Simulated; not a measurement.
# The cost of calculations on ZnB15P15

The system is a supercell of composition ZnB15P15 with a charge of +1 per cell. A run at the HSE06 level (31 atoms, 1×1×1 shifted k mesh) finished in 46 s, on 8 threads of an Arm Neoverse V1, building on an earlier run. Every run below took under a minute.

Cell: 31 atoms, edges of 7.878 Å, angles of 109.5°, 12.14 Å³ per atom. Single points with forces, computed with an electronic-structure code. Settings: a 1×1×1 shifted k mesh; spin-polarised; total moment held. Each one ran with 8 threads of an Arm Neoverse V1.
- LDA (plane waves to 420 eV with PAW (an earlier set)): 4.0 s; gap 0.13 eV, largest force 0.066 eV/Å, net moment 1.00 μB
- PBE (plane waves to 550 eV with PAW (an earlier set)): 6.2 s; gap 0.17 eV, largest force 0.027 eV/Å, net moment 1.00 μB
- r²SCAN (plane waves to 500 eV with PAW (an earlier set)): 10 s; gap 0.28 eV, largest force 0.173 eV/Å, net moment 1.00 μB
- HSE06 (plane waves to 420 eV with PAW (an earlier set); started from an earlier run; also populations, field gradients and analysis of states): 46 s; largest force 0.302 eV/Å

No ratio to PBE is drawn for r²SCAN or HSE06, since the runs differ in settings. At one k point in this cell, the results of HSE06 may be off.

The HSE06 run was launched with `dft run input.yaml --threads 8 --pin off --max-ram 19783MiB --backend cpu --events-out ev --progress --plain --runs-dir out`.

Times are wall-clock times, each measured once on a host shared with other jobs, which makes it rough. The program was a development build of December 2026, and later builds may differ in speed. With spin, its times can include a search for a lower state. Gaps lie between the cell's highest filled and lowest empty level on the k mesh. The 1×1×1 mesh is coarse, and a denser one would cost more. Results belong to these settings; their convergence is not shown here.
